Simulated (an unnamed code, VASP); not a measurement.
# NaBiCl4 at 2 levels of theory: results, times and hardware

The system is a crystal of composition NaBiCl4. A relaxation of cell and atoms at the r²SCAN+rVV10 level (6 atoms, 4×4×6 k mesh) finished in 81 min in VASP, with 1 MPI rank on an Intel Xeon.

Starting cell: 6 atoms, space group Cmmm, edges of 6.515, 6.515 and 4.141 Å, angles of 90°, 90° and 93.8°, 29.23 Å³ per atom. Relaxation of cell and atoms, run with VASP 6.6.1. Settings: plane waves to 550 eV with PAW (Bi_d, Cl, Na_pv); a 4×4×6 k mesh; no spin polarisation. r²SCAN+rVV10 took 81 min with 1 MPI rank on an Intel Xeon. Result: relaxed volume 28.34 Å³/atom, gap 2.76 eV.

The time of r²SCAN+rVV10 includes a first relaxation with PBE, which took 14 min.

Starting cell: 6 atoms, space group Cmmm, edges of 6.302, 6.302 and 4.222 Å, angles of 90°, 90° and 91.4°, 27.93 Å³ per atom. Relaxation of cell and atoms, computed with the unnamed code. Settings: plane waves to 420 eV with PAW; a 4×4×6 k mesh; no spin polarisation; PBEsol on 2 threads of an AMD EPYC 7R13 (Zen 3). Result: relaxed volume 29.23 Å³/atom, gap 2.39 eV.

Each step of the r²SCAN+rVV10 run was launched with `mpirun -np 1 vasp_std > vasp.out`.

Each time is the wall time of a single run on a host shared with other jobs, which makes it rough. The unnamed code was a development build of December 2026. Gaps are read on the k mesh, which can miss the band edges. The results hold for the settings shown, and need not be converged.
